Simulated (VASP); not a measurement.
# TiAl2 at 2 levels of theory: results, times and hardware

The system is a crystal of composition TiAl2. A relaxation of cell and atoms at the r²SCAN level (6 atoms, 6×6×6 k mesh) needed 70 min in VASP, with 1 MPI rank on an AMD EPYC (Zen 5).

Starting cell: 6 atoms, space group Cmmm, edges of 6.363, 6.363 and 4.032 Å, angles of 90°, 90° and 143.7°, 16.09 Å³ per atom. Relaxations of cell and atoms, run with VASP 6.6.1. Settings: plane waves to 600 eV with PAW (Al, Ti_sv); a 6×6×6 k mesh; no spin polarisation.
- PBE: 29 min with 1 MPI rank on an Intel Xeon 6975P-C (Granite Rapids); relaxed volume 15.96 Å³/atom, no gap
- r²SCAN: 70 min with 1 MPI rank on an AMD EPYC (Zen 5); relaxed volume 15.72 Å³/atom, no gap

No cost ratio is given, since the runs differ in hardware and settings. The cell relaxes to 15.72 Å³ per atom with r²SCAN, against 15.96 with PBE. The time of r²SCAN includes a first step with PBE, which took 1.9 min. A busy host probably lengthened the run of PBE.

Each step of the r²SCAN run was launched with `mpirun -np 1 vasp_std > vasp.out`.

Times are wall-clock times, each measured once on a host shared with other jobs, which makes it rough. Results belong to these settings; their convergence is not shown here.
